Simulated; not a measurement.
# Timings for C5H5BN2: HF and r²SCAN

C5H5BN2 (SMILES Bc1nccn1C#C) has 13 atoms, and is taken here as neutral and with spin multiplicity 1. A run at the r²SCAN-D4/def2-SVP level (137 basis functions) finished in 1.6 s, on 2 threads of an Intel Xeon 6975P-C (Granite Rapids). Every run below took under ten seconds.

Neighbour distances include: C–N 1.32 to 1.39 Å, C–C 1.20 to 1.38 Å, B–C 1.52 Å, C–H 1.05 to 1.07 Å. Single points, run with an electronic-structure code. Each run used 2 threads of an Intel Xeon 6975P-C (Granite Rapids).
- r²SCAN-D4 (def2-SVP, 137 functions; no search from other starts): 1.6 s; energy −327.34985 hartree, HOMO–LUMO gap 3.70 eV
- HF (STO-3G, 45 functions): 0.22 s; energy −321.65695 hartree

No cost ratio is given, since the runs differ in settings.

The r²SCAN-D4/def2-SVP run was launched with `dft run input.yaml --threads 2 --pin off --max-ram 5220MiB --events-out events.jsonl --progress --plain --runs-dir runs`.

Each time is the wall time of a single run on a shared host, where other jobs can slow it. The times of the program are those of a development build of December 2026. Unless noted, its times include a search for a lower state from other starts. Results belong to these settings; their convergence is not shown here.
